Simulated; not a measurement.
# CaSi11O24 at 3 levels of theory: results, times and hardware

The system is a supercell of composition CaSi11O24 with a charge of −2 per cell. A run at the HSE06 level (36 atoms, 1×1×1 shifted k mesh) finished in 8.1 s, on 8 threads of an AMD EPYC 9R45 (Zen 5), building on an earlier run.

Cell: 36 atoms, edges of 7.454, 7.454 and 10.042 Å, angles of 70.3°, 70.3° and 71.4°, 13.36 Å³ per atom. Single points with forces, run with an electronic-structure code. Settings: a 1×1×1 shifted k mesh; no spin polarisation. Each run used 8 threads of an AMD EPYC 9R45 (Zen 5).

| Method | Basis | Gap (eV) | Largest force (eV/Å) | Wall time | Notes |
| --- | --- | --- | --- | --- | --- |
| PBE | PAW (an earlier set), 550 eV | 4.90 | 0.025 | 1.7 s |  |
| r²SCAN | PAW (an earlier set), 500 eV | 5.47 | 0.555 | 2.3 s |  |
| HSE06 | PAW (an earlier set), 420 eV | 6.63 | 0.717 | 8.1 s | started from an earlier run; also populations and analysis of states |

No ratio to PBE is drawn for r²SCAN or HSE06, since the runs differ in settings.

The HSE06 run was launched with `dft run input.yaml --threads 8 --pin off --max-ram 19783MiB --backend cpu --events-out ev --progress --plain --runs-dir out`.

Each time is the wall time of a single run on a host shared with other jobs, which makes it rough. The program was a development build of December 2026, and later builds may differ in speed. Gaps lie between the cell's highest filled and lowest empty level on the k mesh. The 1×1×1 mesh is coarse, and a denser one would cost more. Results belong to these settings; their convergence is not shown here.
